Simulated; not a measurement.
# Timings for C2H8AlNO: PBE and CAM-B3LYP

C2H8AlNO (SMILES CO[CH](N)[AlH2]) has 13 atoms, and is taken here as neutral and with spin multiplicity 1. A geometry optimisation at the CAM-B3LYP-D4/6-31G level (65 basis functions) needed 57 s, on 1 thread of an Arm Neoverse V2. Every run below took under a minute.

Neighbour distances at the start include: Al–C 2.00 Å, C–O 1.39 to 1.43 Å, C–N 1.50 Å, Al–H 1.55 to 1.61 Å. Geometry optimisations, computed with an electronic-structure code.

| Method | Basis | Energy (hartree) | Dipole (D) | Wall time | Hardware | Notes |
| --- | --- | --- | --- | --- | --- | --- |
| PBE-D4 | def2-SVP (114 functions) | −452.77165 | 4.04 | 19 s | 4 threads, Intel Xeon 6975P-C (Granite Rapids) |  |
| CAM-B3LYP-D4 | 6-31G (65 functions) | −453.20204 | 4.42 | 57 s | 1 thread, Arm Neoverse V2 | no search from other starts |

No cost ratio is given, since the runs differ in hardware and settings.

The CAM-B3LYP-D4/6-31G run was launched with `dft run input.yaml --threads 1 --pin off --max-ram 2048MiB --backend cpu --events-out ev --progress --plain --runs-dir out`.

Each time is the wall time of a single run on a shared host, where other jobs can slow it. The times of the program are those of a development build of December 2026. Unless noted, its times include a search for a lower state from other starts. The results hold for the settings shown, and need not be converged.
